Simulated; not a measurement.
# Timings for C3H8O3Si: HF and r²SCAN

C3H8O3Si (SMILES CC1OCO[SiH2]O1) has 15 atoms, and is taken here as neutral and with spin multiplicity 1. A run at the r²SCAN-D4/def2-SVP level (142 basis functions) needed 2.9 s, on 4 threads of an Arm Neoverse N1. Every run below took under ten seconds.

Neighbour distances include: Si–O 1.64 Å, C–O 1.39 to 1.41 Å, C–C 1.53 Å, Si–H 1.45 to 1.46 Å. Single points, run with an electronic-structure code. Hardware for each run: 4 threads of an Arm Neoverse N1.
- r²SCAN-D4 (def2-SVP, 142 functions; no search from other starts): 2.9 s; energy −633.79445 hartree
- HF (STO-3G, 47 functions): 0.30 s; energy −624.06901 hartree

No cost ratio is given, since the runs differ in settings.

The r²SCAN-D4/def2-SVP run was launched with `dft run input.yaml --threads 4 --pin off --max-ram 7830MiB --events-out events.jsonl --progress --plain --runs-dir runs`.

Times are wall-clock times, each measured once on a shared host, where other jobs can slow it. The program was a development build of December 2026, and later builds may differ in speed. Unless noted, its times include a search for a lower state from other starts. Results belong to these settings; their convergence is not shown here.
